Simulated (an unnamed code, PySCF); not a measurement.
What r²SCAN cost for C4H4F2Ge

C4H4F2Ge (SMILES FC1=[C](F)[GeH2][CH]=C1) has 11 atoms, and is taken here as neutral and with spin multiplicity 1. A TDDFT calculation at the B3LYP/def2-SVPD level (196 basis functions) finished in PySCF.

Neighbour distances include: Ge–C 1.95 to 1.96 Å, C–F 1.34 Å, C–C 1.34 to 1.46 Å, Ge–H 1.50 Å. Single points, run with the unnamed code. Each one ran with 4 threads of an Arm Neoverse V2.

Method     Basis                     Energy (hartree)  Wall time  Notes
r²SCAN-D4  def2-SVP (136 functions)  −2430.74082       1.7 s      no search from other starts
HF         STO-3G (52 functions)     −2399.73946       0.20 s

No ratio is drawn from the two times, since the runs differ in settings.

Another geometry was used too. Neighbour distances include: Ge–C 1.94 to 1.96 Å, C–F 1.33 Å, C–C 1.35 to 1.47 Å, Ge–H 1.54 Å. TDDFT calculation with polarisability, run with PySCF 2.14.0 (with in-house routines). Settings: def2-SVPD (196 functions); density fitting; continuum solvent, chloroform; B3LYP (6 singlets). Result: lowest singlet excitation 4.25 eV, HOMO–LUMO gap 4.81 eV.

The r²SCAN-D4/def2-SVP run was launched with:
    dft run input.yaml --threads 4 --pin off --max-ram 7830MiB --events-out events.jsonl --progress --plain --runs-dir runs

Times are wall-clock times, each measured once on a host shared with other jobs, which makes it rough. The times of the unnamed code are those of a development build of December 2026. Unless noted, its times include a search for a lower state from other starts. Results belong to these settings; their convergence is not shown here.
